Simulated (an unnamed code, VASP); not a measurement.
# Sn17Ge13 at 3 levels of theory: results, times and hardware

The system is an interface cell of composition Sn17Ge13. A run at the HSE06 level (30 atoms, 4×4×1 k mesh) needed 42 s in the unnamed code, on one NVIDIA GB200 GPU and 8 threads of an Arm Neoverse V2.

Cell: 30 atoms, edges of 4.624, 4.624 and 52.253 Å, angles of 90°, 90° and 120°. Single points with forces, populations and analysis of states, run with the unnamed code. Settings: a 4×4×1 k mesh; no spin polarisation. Hardware for each run: one NVIDIA GB200 GPU and 8 threads of an Arm Neoverse V2.

| Method | Basis | Gap (eV) | Largest force (eV/Å) | Wall time |
| --- | --- | --- | --- | --- |
| r²SCAN | PAW, 500 eV | 0.03 | 0.109 | 3.3 s |
| HSE06 | PAW, 420 eV | 0.04 | 0.125 | 42 s |

No ratio is drawn from the two times, since the runs differ in settings.

The cell is the same as above. Single point with forces and stress, run with VASP 6.6.1. Settings: plane waves to 410 eV with PAW (Ge_d, Sn_d); a 6×6×1 k mesh; no spin polarisation. PBEsol result: no gap, largest force 0.039 eV/Å.

The HSE06 run was launched with `dft run in.yaml --threads 8 --pin off --max-ram 118750MiB --runs-dir r --events-out ev --progress --plain --backend cuda --devices 0, --max-vram 170GiB`.

Times are wall-clock times, each measured once on a shared host, where other jobs can slow it. Other jobs may have used the GPU too. The unnamed code was a development build of December 2026, and later builds may differ in speed. Gaps lie between the cell's highest filled and lowest empty level on the k mesh. The results hold for the settings shown, and need not be converged.
